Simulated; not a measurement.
# BeBr2 at 2 levels of theory: results, times and hardware

The system is a crystal of composition BeBr2. A relaxation of cell and atoms at the r²SCAN+rVV10 level (6 atoms, 6×6×6 k mesh) needed 80 s, on 2 threads of an Arm Neoverse V2. Every run below took under five minutes.

Starting cell: 6 atoms, space group I-42d, edges of 6.174 Å, angles of 126°, 126° and 79.9°, 24.80 Å³ per atom. Relaxation of cell and atoms, run with an electronic-structure code. Settings: plane waves to 500 eV with PAW; a 6×6×6 k mesh; no spin polarisation. r²SCAN+rVV10 took 80 s on 2 threads of an Arm Neoverse V2. Result: relaxed volume 24.36 Å³/atom, gap 5.66 eV.

Starting cell: 6 atoms, space group I-42d, edges of 6.247 Å, angles of 121.4°, 121.4° and 87.6°, 28.09 Å³ per atom. Relaxation of cell and atoms, computed with an electronic-structure code. Further output: fields on a grid. Settings: plane waves to 420 eV with PAW; a 6×6×6 k mesh; no spin polarisation. PBEsol took 37 s on 2 threads of an Arm Neoverse V2. Result: relaxed volume 24.80 Å³/atom, gap 5.15 eV.

The r²SCAN+rVV10 run was launched with `dft run input.yaml --threads 2 --pin off --max-ram 2211MiB --backend cpu --events-out ev --progress --plain --runs-dir out`.

Times are wall-clock times, each measured once on a shared host, where other jobs can slow it. The program was a development build of December 2026, and later builds may differ in speed. Gaps are read on the k mesh, which can miss the band edges. The results hold for the settings shown, and need not be converged.
